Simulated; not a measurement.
# How long does CCSD(T) take for CHClI?

CHClI has 4 atoms, and is taken here with a charge of −1 and with spin multiplicity 1. A run at the CCSD(T)/def2-TZVPPD level (164 basis functions) needed 58 s, on 2 threads of an Arm Neoverse V2. Every run below took under a minute.

Neighbour distances: C–I 2.29 Å, C–Cl 1.86 Å, C–H 1.11 Å. Single points, computed with an electronic-structure code. Settings: def2-TZVPPD (164 functions); core potential. Hardware for each run: 2 threads of an Arm Neoverse V2.

| Method | Energy (hartree) | Correlation energy (hartree) | HOMO–LUMO gap (eV) | Wall time | Notes |
| --- | --- | --- | --- | --- | --- |
| PBE-D4 | −796.39603 | – | – | 1.9 s |  |
| r²SCAN-D4 | −796.70177 | – | – | 4.4 s |  |
| B3LYP-D4 | −796.75908 | – | – | 3.2 s |  |
| PBE0-D4 | −796.45441 | – | 3.87 | 2.7 s |  |
| ωB97M-V | −796.57936 | – | – | 9.5 s |  |
| CCSD(T) | −795.49562 | −0.89405 | – | 58 s | 10 frozen orbitals |

At the same numerical settings on the same kind of machine, r²SCAN-D4 took about 2.3 times as long as PBE-D4, ωB97M-V about 5.0 times and CCSD(T) about 31 times.

The CCSD(T) run was launched with `dft run in.yaml --threads 2 --pin off --events-out ev --progress --plain --max-ram 4352MiB`.

Times are wall-clock times, each measured once on a shared host, where other jobs can slow it. The times of the program are those of a development build of December 2026. Unless noted, its times include a search for a lower state from other starts. Results belong to these settings; their convergence is not shown here.
